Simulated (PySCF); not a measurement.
# Timings for C2H2BrSi: r²SCAN, MP2 and more

C2H2BrSi (SMILES C#C[SiH-]Br) has 6 atoms, and is taken here with a charge of −1 and with spin multiplicity 1. A run at the MP2/def2-TZVP level (159 basis functions) finished in 6.3 min in PySCF, on 1 thread of an Intel Xeon at 2.5 GHz (Skylake/Cascade Lake).

Neighbour distances include: Si–Br 2.47 Å, Si–C 1.86 Å, C–C 1.21 Å, Si–H 1.50 Å. Single points with forces, run with PySCF 2.14.0. Each run used 1 thread of an Intel Xeon at 2.5 GHz (Skylake/Cascade Lake).
- r²SCAN (6-31G, 62 functions): 66 s; energy −2940.52488 hartree, HOMO–LUMO gap 3.18 eV
- HF (def2-SVP, 88 functions): 25 s; energy −2937.77332 hartree, HOMO–LUMO gap 10.44 eV
- B3LYP (6-31G*, 88 functions; Cartesian functions): 78 s; energy −2940.79748 hartree, HOMO–LUMO gap 4.34 eV
- PBE0 (def2-SVP, 88 functions): 85 s; energy −2940.08667 hartree, HOMO–LUMO gap 4.76 eV
- MP2 (def2-TZVP, 159 functions; 16 frozen orbitals): 6.3 min; energy −2938.97385 hartree, correlation energy −0.69060 hartree

No ratio to r²SCAN/6-31G is drawn for B3LYP/6-31G*, PBE0/def2-SVP or MP2/def2-TZVP, since the runs differ in settings. The highest filled level lies above zero in at least one run, where the extra charge is then held only by the finite basis. A busy host probably lengthened the runs of HF/def2-SVP, PBE0/def2-SVP and MP2/def2-TZVP.

The MP2/def2-TZVP run was launched with `OMP_NUM_THREADS=1 python run.py`.

Times are wall-clock times, each measured once on a shared host, where other jobs can slow it. The results hold for the settings shown, and need not be converged.
